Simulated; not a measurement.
C4H5BOS: results and run times by method

C4H5BOS (SMILES Bc1sccc1O) has 12 atoms, and is taken here as neutral and with spin multiplicity 1. A run at the CCSD(T)/def2-SVP level (127 basis functions) finished in 59 s, on 2 threads of an Intel Xeon at 2.5 GHz (Skylake/Cascade Lake). Every run below took under five minutes.

Neighbour distances include: C–S 1.71 to 1.76 Å, C–O 1.35 Å, C–C 1.39 to 1.43 Å, B–C 1.51 Å. Single points, computed with an electronic-structure code. Each one ran with 2 threads of an Intel Xeon at 2.5 GHz (Skylake/Cascade Lake).

Method   Basis                       Energy (hartree)  Correlation energy (hartree)  Wall time  Notes
MP2      def2-TZVPP (298 functions)  −652.68153        −1.14305                      31 s       11 frozen orbitals
CCSD(T)  def2-SVP (127 functions)    −652.11253        −1.00394                      59 s       11 frozen orbitals

No ratio is drawn from the two times, since the runs differ in settings.

Another geometry was used too. Neighbour distances include: C–S 1.71 to 1.75 Å, C–O 1.35 Å, C–C 1.36 to 1.41 Å, B–C 1.52 Å. Single point, run with an electronic-structure code. Settings: def2-SVP (127 functions); no search from other starts. r²SCAN-D4 took 6.6 s on 2 threads of an Intel Xeon at 2.5 GHz (Skylake/Cascade Lake). Result: energy −653.19198 hartree, HOMO–LUMO gap 3.50 eV.

The CCSD(T)/def2-SVP run was launched with:
    dft run input.yaml --threads 2 --pin off --max-ram 5220MiB --events-out events.jsonl --progress --plain --runs-dir runs

Each time is the wall time of a single run on a shared host, where other jobs can slow it. The program was a development build of December 2026, and later builds may differ in speed. Unless noted, its times include a search for a lower state from other starts. The results hold for the settings shown, and need not be converged.
